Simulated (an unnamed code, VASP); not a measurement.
# How long does HSE06 take for LuTe?

The system is a crystal of composition LuTe. A run at the HSE06 level (2 atoms, 6×6×6 k mesh) needed 30 s in the unnamed code, on 4 threads of an Intel Xeon Platinum 8259CL (Cascade Lake).

Cell: 2 atoms, space group Fm-3m, edges of 4.275 Å, angles of 60°, 27.62 Å³ per atom. Single points with forces and stress, computed with the unnamed code. Settings: no spin polarisation.

| Method | Basis | k mesh | Gap (eV) | Pressure (GPa) | Wall time | Hardware | Notes |
| --- | --- | --- | --- | --- | --- | --- | --- |
| PBE | PAW, 420 eV | 6×6×6 | none | 0.1 | 0.75 s | 4 threads, Intel Xeon Platinum 8259CL (Cascade Lake) |  |
| r²SCAN | PAW, 500 eV | 10×10×10 | none | −1.0 | 3.2 s | 2 threads, Intel Xeon 6975P-C (Granite Rapids) | also populations and fields on a grid |
| HSE06 | PAW, 420 eV | 6×6×6 | none | −0.7 | 30 s | 4 threads, Intel Xeon Platinum 8259CL (Cascade Lake) |  |

No ratio to PBE is drawn for r²SCAN or HSE06, because of different hardware or settings or a very short run.

Starting cell: 2 atoms, space group Fm-3m, edges of 4.172 Å, angles of 60°, 25.68 Å³ per atom. Relaxation of cell and atoms, run with VASP 6.6.1. Settings: plane waves to 600 eV with PAW (Lu, Te); a 10×10×10 k mesh; no spin polarisation; r²SCAN with 1 MPI rank on an Intel Xeon 6975P-C (Granite Rapids). Result: relaxed volume 27.41 Å³/atom, no gap.

The HSE06 run was launched with `dft run input.yaml --threads 4 --pin off --max-ram 8192MiB --backend cpu --events-out ev --progress --plain --runs-dir out`.

Times are wall-clock times, each measured once on a host shared with other jobs, which makes it rough. The times of the unnamed code are those of a development build of December 2026. The results hold for the settings shown, and need not be converged.
